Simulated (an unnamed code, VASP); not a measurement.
# Timings for Si: PBE, B3LYP and more

The system is a crystal of composition Si. A relaxation of cell and atoms at the B3LYP level (2 atoms, 6×6×6 k mesh) took 80 s in the unnamed code, on one NVIDIA H100 GPU and 2 threads of an AMD EPYC 7R13 (Zen 3).

Starting cell: 2 atoms, space group I4_1/amd, edges of 3.607 Å, angles of 97.8°, 97.8° and 136.8°, 14.95 Å³ per atom. Relaxations of cell and atoms, computed with the unnamed code. Settings: no spin polarisation.

| Method | Basis | k mesh | Relaxed volume (Å³/atom) | Gap (eV) | Wall time | Hardware | Notes |
| --- | --- | --- | --- | --- | --- | --- | --- |
| PBE | PAW, 420 eV | 8×8×8 | 15.41 | none | 5.5 s | 1 thread, Arm Neoverse V1 |  |
| r²SCAN | PAW, 500 eV | 18×18×18 | 15.25 | none | 63 s | 1 thread, virtual AMD Turin (Zen 5) |  |
| HF | PAW, 420 eV | 6×6×6 | 15.92 | none | 41 s | 1 × NVIDIA H100 + 2 threads, AMD EPYC 7R13 (Zen 3) |  |
| B3LYP | PAW, 420 eV | 6×6×6 | 15.75 | none | 80 s | 1 × NVIDIA H100 + 2 threads, AMD EPYC 7R13 (Zen 3) | also fields on a grid |
| HSE06 | PAW, 420 eV | 6×6×6 | 14.99 | none | 71 s | 1 × NVIDIA H100 + 2 threads, AMD EPYC 7R13 (Zen 3) |  |
| PBE0 | PAW, 420 eV | 6×6×6 | 14.93 | none | 2.3 min | 1 × NVIDIA H100 + 2 threads, AMD EPYC 7R13 (Zen 3) |  |

No ratio to PBE is drawn for the higher levels, since the runs differ in hardware and settings.

The cell is the same as at the start above. Single points with forces and stress, run with VASP 6.6.1. Settings: plane waves to 520 eV with PAW (Si); an 8×8×8 k mesh; no spin polarisation.

| Method | Gap (eV) | Pressure (GPa) | Hardware | Notes |
| --- | --- | --- | --- | --- |
| PBE | none | 3.4 | 1 MPI rank, Intel Xeon 6975P-C (Granite Rapids) | also fields on a grid |
| r²SCAN | none | 2.6 | 1 MPI rank, Intel Xeon Platinum 8124M (Skylake/Cascade Lake) |  |
| HSE06 | none | 1.2 | 1 MPI rank, Intel Xeon Platinum 8259CL (Cascade Lake) | also fields on a grid |

Each step of the HSE06 (VASP) run was launched with `mpirun -np 1 vasp_std > vasp.out`.

Each time is the wall time of a single run on a host shared with other jobs, which makes it rough. Other jobs may have used the GPU too. The times of the unnamed code are those of a development build of December 2026. The 6×6×6 mesh is coarse, and a denser one would cost more. Results belong to these settings; their convergence is not shown here.
